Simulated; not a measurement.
# The cost of calculations on MgCd2

The system is a crystal of composition MgCd2. A relaxation of cell and atoms at the r²SCAN level (6 atoms, 12×12×8 k mesh) took 13 min, on 1 thread of an Arm Neoverse V2.

Starting cell: 6 atoms, space group Cmcm, edges of 8.018, 8.018 and 5.019 Å, angles of 90°, 90° and 157°, 21.05 Å³ per atom. Relaxations of cell and atoms, computed with an electronic-structure code. Settings: a 12×12×8 k mesh; no spin polarisation. Hardware for each run: 1 thread of an Arm Neoverse V2.
- PBE (plane waves to 420 eV with PAW): 6.0 min; relaxed volume 21.88 Å³/atom, no gap
- r²SCAN (plane waves to 500 eV with PAW): 13 min; relaxed volume 21.02 Å³/atom, no gap

No cost ratio is given, since the runs differ in settings.

The r²SCAN run was launched with `dft run input.yaml --threads 1 --pin off --max-ram 3072MiB --backend cpu --events-out ev --progress --plain --runs-dir out`.

Times are wall-clock times, each measured once on a shared host, where other jobs can slow it. The program was a development build of December 2026, and later builds may differ in speed. The results hold for the settings shown, and need not be converged.
